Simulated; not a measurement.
# How long does MP2 take for VH2O3F?

VH2O3F (SMILES [O]=[V]([OH])([OH])[F]) has 7 atoms, and is taken here as neutral and with spin multiplicity 1. A run at the MP2/cc-pVDZ level (109 basis functions) finished in 13 s, on 1 thread of an Arm Neoverse V2. Every run below took under a minute.

Neighbour distances: V–F 1.73 Å, V–O 1.55 to 1.75 Å, O–H 0.96 Å. Single points, computed with an electronic-structure code. Hardware for each run: 1 thread of an Arm Neoverse V2.
- SVWN5 (cc-pVDZ, 109 functions): 11 s; energy −1266.64798 hartree, HOMO–LUMO gap 4.41 eV
- HF (cc-pVDZ, 109 functions): 8.7 s; energy −1268.13643 hartree, HOMO–LUMO gap 15.32 eV
- B3LYP (6-31G*, 100 functions): 13 s; energy −1270.83648 hartree, HOMO–LUMO gap 6.49 eV
- MP2 (cc-pVDZ, 109 functions; 9 frozen orbitals): 13 s; energy −1269.45246 hartree, correlation energy −1.31603 hartree

No ratio to SVWN5/cc-pVDZ is drawn for B3LYP/6-31G* or MP2/cc-pVDZ, since the runs differ in settings.

The MP2/cc-pVDZ run was launched with `dft run in.yaml --threads 1 --pin off --max-ram 2610MiB --events-out events.jsonl --progress --plain --runs-dir runs`.

Each time is the wall time of a single run on a shared host, where other jobs can slow it. The program was a development build of December 2026, and later builds may differ in speed. Unless noted, its times include a search for a lower state from other starts. The results hold for the settings shown, and need not be converged.
